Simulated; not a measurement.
# Timings for BGeH4OF: BLYP, CCSD(T) and more

BGeH4OF (SMILES FB[O][GeH3]) has 8 atoms, and is taken here as neutral and with spin multiplicity 1. A run at the CCSD(T)/def2-TZVPP level (197 basis functions) finished in 1.7 min, on 2 threads of an Arm Neoverse V2. Every run below took under five minutes.

Neighbour distances include: Ge–O 1.79 Å, B–F 1.33 Å, B–O 1.34 Å, Ge–H 1.53 Å. Single points, computed with an electronic-structure code. Each run used 2 threads of an Arm Neoverse V2.

| Method | Basis | Energy (hartree) | Correlation energy (hartree) | HOMO–LUMO gap (eV) | Dipole (D) | Wall time | Notes |
| --- | --- | --- | --- | --- | --- | --- | --- |
| BLYP-D4 | def2-TZVPP (197 functions) | −2279.55955 | – | 6.81 | – | 2.2 s |  |
| revPBE-D4 | def2-TZVPP (197 functions) | −2279.30948 | – | 6.87 | – | 2.1 s |  |
| B97M-V | def2-TZVPP (197 functions) | −2279.09840 | – | 7.49 | – | 9.1 s |  |
| r²SCAN-D4 | def2-TZVPP (197 functions) | −2279.42701 | – | 7.53 | 2.78 | 5.5 s | also forces |
| HSE06-D4 | def2-TZVPP (197 functions) | −2279.04693 | – | 8.46 | – | 3.3 s |  |
| PBE0-D4 | def2-TZVPP (197 functions) | −2279.05610 | – | 9.24 | – | 3.3 s |  |
| r²SCANh-D4 | def2-TZVPP (197 functions) | −2279.40894 | – | 8.41 | – | 6.0 s |  |
| B2PLYP | def2-TZVPP (197 functions) | −2279.03810 | – | – | – | 5.5 s | 12 frozen orbitals |
| MP2 | def2-QZVPP (380 functions) | −2278.10872 | −1.15448 | – | – | 19 s | 12 frozen orbitals |
| RPA@PBE | def2-TZVPP (197 functions) | −2278.16157 | −1.32651 | – | – | 4.7 s | 12 frozen orbitals |
| CCSD(T) | def2-TZVPP (197 functions) | −2277.79123 | −0.88914 | – | – | 1.7 min | 12 frozen orbitals |

On like hardware and at like settings, B2PLYP/def2-TZVPP took about 2.5 times as long as BLYP-D4/def2-TZVPP, RPA@PBE/def2-TZVPP about 2.1 times and CCSD(T)/def2-TZVPP about 46 times. No ratio to BLYP-D4/def2-TZVPP is drawn for r²SCAN-D4/def2-TZVPP or MP2/def2-QZVPP, since the runs differ in settings.

The CCSD(T)/def2-TZVPP run was launched with `dft run in.yaml --threads 2 --pin off --events-out ev --progress --plain --max-ram 4352MiB`.

Times are wall-clock times, each measured once on a host shared with other jobs, which makes it rough. The times of the program are those of a development build of December 2026. Unless noted, its times include a search for a lower state from other starts. The results hold for the settings shown, and need not be converged.
